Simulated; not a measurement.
# What PBE and CCSD(T) cost for Al2H3SO

Al2H3SO has 7 atoms, and is taken here with a charge of −1 and with spin multiplicity 1. A run at the CCSD(T)/def2-TZVPPD level (238 basis functions) took 3.2 min, on 2 threads of an Intel Xeon 6975P-C (Granite Rapids). Every run below took under five minutes.

Neighbour distances include: Al–S 2.31 Å, Al–Al 2.69 Å, Al–O 1.76 Å, S–H 1.35 Å. Single points, run with an electronic-structure code. Settings: def2-TZVPPD (238 functions). Each run used 2 threads of an Intel Xeon 6975P-C (Granite Rapids).
- PBE-D4: 3.0 s; energy −959.74479 hartree
- r²SCAN-D4: 6.5 s; energy −960.13993 hartree
- B3LYP-D4: 6.0 s; energy −960.33800 hartree
- PBE0-D4: 5.0 s; energy −959.81643 hartree, HOMO–LUMO gap 2.82 eV
- ωB97M-V: 13 s; energy −960.17820 hartree
- CCSD(T) (16 frozen orbitals): 3.2 min; energy −958.78859 hartree, correlation energy −0.65565 hartree

At the same numerical settings on the same kind of machine, r²SCAN-D4 took about 2.2 times as long as PBE-D4, ωB97M-V about 4.4 times and CCSD(T) about 65 times.

The CCSD(T) run was launched with `dft run in.yaml --threads 2 --pin off --events-out ev --progress --plain --max-ram 4352MiB`.

Each time is the wall time of a single run on a host shared with other jobs, which makes it rough. The times of the program are those of a development build of December 2026. Unless noted, its times include a search for a lower state from other starts. The results hold for the settings shown, and need not be converged.
